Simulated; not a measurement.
# How long does HSE06 take for AgCuInGaTe4?

The system is a crystal of composition AgCuInGaTe4. A run at the HSE06 level (8 atoms, 4×4×4 k mesh) needed 4.7 min, on 4 threads of an Intel Xeon 6975P-C (Granite Rapids). Every run below took under five minutes.

Cell: 8 atoms, space group I-4, edges of 7.601 Å, angles of 131.1°, 131.1° and 71.7°, 30.51 Å³ per atom. Single points with forces, stress and bands on a path, run with an electronic-structure code. Settings: no spin polarisation. Each run used 4 threads of an Intel Xeon 6975P-C (Granite Rapids).
- PBE (plane waves to 420 eV with PAW; 6×6×6 mesh): 20 s; gap 0.16 eV, pressure 1.4 GPa, largest force 0.129 eV/Å
- r²SCAN (plane waves to 500 eV with PAW; 6×6×6 mesh): 23 s; gap 0.54 eV, pressure 0.0 GPa, largest force 0.004 eV/Å
- HSE06 (plane waves to 420 eV with PAW; 4×4×4 mesh; also fields on a grid): 4.7 min; gap 1.05 eV, pressure 0.2 GPa, largest force 0.195 eV/Å
- PBE0 (plane waves to 420 eV with PAW; 4×4×4 mesh): 4.4 min; gap 1.63 eV, pressure 0.1 GPa, largest force 0.215 eV/Å

No ratio to PBE is drawn for r²SCAN, HSE06 or PBE0, since the runs differ in settings.

Starting cell: 8 atoms, space group I-4, edges of 7.691 Å, angles of 131.2°, 131.2° and 71.4°, 31.46 Å³ per atom. Relaxation of cell and atoms, computed with an electronic-structure code. Settings: plane waves to 500 eV with PAW; a 6×6×6 k mesh; no spin polarisation. r²SCAN took 96 s on 4 threads of an Intel Xeon 6975P-C (Granite Rapids). Result: relaxed volume 30.51 Å³/atom, gap 0.54 eV.

The HSE06 run was launched with `dft run input.yaml --threads 4 --pin off --max-ram 5529MiB --backend cpu --events-out ev --progress --plain --runs-dir out`.

Each time is the wall time of a single run on a host shared with other jobs, which makes it rough. The program was a development build of December 2026, and later builds may differ in speed. Gaps are read on the k mesh, which can miss the band edges. The results hold for the settings shown, and need not be converged.
